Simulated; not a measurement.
In4BiP3: results and run times by method

The system is a crystal of composition In4BiP3. A run at the HSE06 level (8 atoms, 4×4×4 k mesh) finished in 1.9 min, on one NVIDIA H100 GPU and 2 threads of an AMD EPYC 7R13 (Zen 3). Every run below took under five minutes.

Cell: 8 atoms, space group I-42m, edges of 7.469 Å, angles of 131.7°, 131.7° and 70.7°, 28.47 Å³ per atom. Single points with forces, stress and bands on a path, computed with an electronic-structure code. Settings: no spin polarisation.

Method  Basis        k mesh  Gap (eV)  Pressure (GPa)  Largest force (eV/Å)  Wall time  Hardware                                            Notes
PBE     PAW, 420 eV  6×6×6   none      1.7             0.059                 32 s       2 threads, AMD EPYC 7R13 (Zen 3)                    also fields on a grid
r²SCAN  PAW, 500 eV  6×6×6   0.17      0.0             0.000                 28 s       2 threads, AMD EPYC 7R13 (Zen 3)
HSE06   PAW, 420 eV  4×4×4   0.43      −0.3            0.029                 1.9 min    1 × NVIDIA H100 + 2 threads, AMD EPYC 7R13 (Zen 3)  also fields on a grid

No ratio to PBE is drawn for r²SCAN or HSE06, since the runs differ in hardware or settings.

Starting cell: 8 atoms, space group I-42m, edges of 7.546 Å, angles of 131.7°, 131.7° and 70.8°, 29.36 Å³ per atom. Relaxation of cell and atoms, computed with an electronic-structure code. Further output: fields on a grid. Settings: plane waves to 500 eV with PAW; a 6×6×6 k mesh; no spin polarisation. r²SCAN took 2.1 min on 2 threads of an AMD EPYC 7R13 (Zen 3). Result: relaxed volume 28.47 Å³/atom, gap 0.17 eV.

The r²SCAN (relaxation) run was launched with:
    dft run input.yaml --threads 2 --pin off --max-ram 20275MiB --backend cpu --events-out ev --progress --plain --runs-dir out

Each time is the wall time of a single run on a shared host, where other jobs can slow it. Other jobs may have used the GPU too. The times of the program are those of a development build of December 2026. Gaps are read on the k mesh, which can miss the band edges. The results hold for the settings shown, and need not be converged.
